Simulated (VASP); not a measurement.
# What PBE and HSE06 cost for Co

The system is a periodic cell of composition Co. A run at the HSE06 level (1 atom, 1×1×1 k mesh) took 49 min in VASP, with 1 MPI rank on an AMD EPYC (Zen 5).

Cell: 1 atom, edges of 14.000, 14.400 and 14.800 Å, angles of 90°. Single points with populations, computed with VASP 6.6.1. Settings: a 1×1×1 k mesh; spin-polarised; symmetry off.

| Method | Basis | Gap (eV) | Net moment (μB) | Wall time | Hardware |
| --- | --- | --- | --- | --- | --- |
| PBE | PAW (Co), 520 eV | 0.24 | 3.00 | 29 min | 1 MPI rank, Intel Xeon |
| r²SCAN | PAW (Co), 580 eV | 0.83 | 3.00 | 59 min | 1 MPI rank, Intel Xeon |
| HSE06 | PAW (Co), 520 eV | 2.13 | 3.00 | 49 min | 1 MPI rank, AMD EPYC (Zen 5) |
| PBE0 | PAW (Co), 520 eV | 2.94 | 3.00 | 38 min | 1 MPI rank, AMD EPYC (Zen 5) |

No ratio to PBE is drawn for r²SCAN, HSE06 or PBE0, since the runs differ in hardware or settings. From PBE to HSE06 the gap goes from 0.24 to 2.13 eV. The times of r²SCAN, HSE06 and PBE0 include a first step with PBE, which took 21 min, 7.8 min and 7.6 min.

Each step of the HSE06 run was launched with `mpirun -np 1 vasp_gam > vasp.out`.

Times are wall-clock times, each measured once on a host shared with other jobs, which makes it rough. Gaps lie between the cell's highest filled and lowest empty level on the k mesh. The results hold for the settings shown, and need not be converged.
